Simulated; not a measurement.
# CH2Cu: results and run times by method

CH2Cu has 4 atoms, and is taken here with a charge of +1 and with spin multiplicity 1. A run at the CCSDT(Q)/def2-SVP level (55 basis functions) finished in 38 s, on one NVIDIA H100 GPU and 2 threads of an AMD EPYC 7R13 (Zen 3). Every run below took under a minute.

Neighbour distances: Cu–C 1.84 Å, C–H 1.09 Å. Single points, run with an electronic-structure code. Settings: def2-SVP (55 functions).

| Method | Energy (hartree) | Correlation energy (hartree) | Wall time | Hardware | Notes |
| --- | --- | --- | --- | --- | --- |
| LDA | −1676.01811 | – | 2.8 s | 1 thread, AMD EPYC 7R13 (Zen 3) | unrestricted |
| PBE | −1678.87533 | – | 5.5 s | 1 thread, AMD EPYC 7R13 (Zen 3) | unrestricted |
| r²SCAN | −1679.13935 | – | 8.5 s | 1 thread, AMD EPYC 7R13 (Zen 3) | unrestricted; also forces |
| HF | −1677.37012 | – | 2.9 s | 1 thread, AMD EPYC 7R13 (Zen 3) | unrestricted |
| B3LYP | −1679.22938 | – | 3.0 s | 1 thread, AMD EPYC 7R13 (Zen 3) | unrestricted |
| PBE0 | −1678.88313 | – | 2.6 s | 1 thread, AMD EPYC 7R13 (Zen 3) | unrestricted; also forces |
| ωB97M-V | −1679.06835 | – | 8.0 s | 1 thread, AMD EPYC 7R13 (Zen 3) | unrestricted; also forces |
| B2PLYP | −1678.80067 | – | 5.0 s | 1 thread, AMD EPYC 7R13 (Zen 3) | 10 frozen orbitals; unrestricted |
| RPA@PBE | −1677.92776 | −0.61278 | 9.0 s | 1 thread, AMD EPYC 7R13 (Zen 3) | 10 frozen orbitals; unrestricted |
| CCSD(T) | −1677.78367 | −0.41393 | 3.0 s | 1 thread, AMD EPYC 7R13 (Zen 3) | 10 frozen orbitals; also forces |
| CCSDT(Q) | −1677.78318 | −0.41305 | 38 s | 1 × NVIDIA H100 + 2 threads, AMD EPYC 7R13 (Zen 3) | 10 frozen orbitals; unrestricted |

No ratio to PBE is drawn for the higher levels, because of different hardware or settings or searches for a lower state. ⟨S²⟩ of the unrestricted determinant reaches 0.15, against 0.00 for a pure spin state. The T1 diagnostic reaches 0.062, so coupled cluster is less dependable here than usual.

The CCSDT(Q) run was launched with `dft run in.yaml --threads 2 --pin off --events-out ev --progress --plain --max-ram 24576MiB --backend cuda --devices 0, --max-vram 18GiB`.

Times are wall-clock times, each measured once on a shared host, where other jobs can slow it. Other jobs may have used the GPU too. The times of the program are those of a development build of December 2026. Unless noted, its times include a search for a lower state from other starts. The results hold for the settings shown, and need not be converged.
